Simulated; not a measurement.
# What PBE and CCSD(T) cost for C3H6F2O

C3H6F2O (SMILES CCC(O)(F)F) has 12 atoms, and is taken here as neutral and with spin multiplicity 1. A run at the CCSD(T)/def2-TZVPP level (270 basis functions) needed 6.5 min, on 4 threads of an Arm Neoverse V1. Every run below took under ten minutes.

Neighbour distances include: C–F 1.37 Å, C–O 1.35 Å, C–C 1.51 to 1.52 Å, O–H 0.96 Å. Single points, run with an electronic-structure code. Each one ran with 4 threads of an Arm Neoverse V1.

| Method | Basis | Energy (hartree) | Correlation energy (hartree) | HOMO–LUMO gap (eV) | Dipole (D) | Wall time | Notes |
| --- | --- | --- | --- | --- | --- | --- | --- |
| PBE-D4 | def2-TZVPP (270 functions) | −392.61411 | – | 8.14 | 0.71 | 2.9 s | also forces |
| r²SCAN-D4 | def2-TZVPP (270 functions) | −392.84879 | – | 9.40 | 0.75 | 6.0 s | also forces |
| B3LYP-D4 | def2-TZVPP (270 functions) | −393.05009 | – | 10.23 | 0.77 | 5.5 s | also forces |
| PBE0-D4 | def2-TZVPP (270 functions) | −392.63018 | – | 10.92 | – | 3.4 s |  |
| ωB97X-V | def2-TZVPP (270 functions) | −392.91270 | – | 15.38 | – | 8.5 s |  |
| B2PLYP | def2-TZVPP (270 functions) | −392.77070 | – | – | – | 7.5 s | 6 frozen orbitals |
| MP2 | def2-QZVPP (522 functions) | −392.39750 | −1.34836 | – | – | 39 s | 6 frozen orbitals |
| CCSD(T) | def2-TZVPP (270 functions) | −392.35337 | −1.32150 | – | – | 6.5 min | 6 frozen orbitals |

At the same numerical settings on the same kind of machine, r²SCAN-D4/def2-TZVPP took about 2.1 times as long as PBE-D4/def2-TZVPP, and B3LYP-D4/def2-TZVPP about 1.9 times. No ratio to PBE-D4/def2-TZVPP is drawn for the other higher levels, since the runs differ in settings.

The CCSD(T)/def2-TZVPP run was launched with `dft run in.yaml --threads 4 --pin off --events-out ev --progress --plain --max-ram 10444MiB`.

Each time is the wall time of a single run on a host shared with other jobs, which makes it rough. The program was a development build of December 2026, and later builds may differ in speed. Unless noted, its times include a search for a lower state from other starts. Results belong to these settings; their convergence is not shown here.
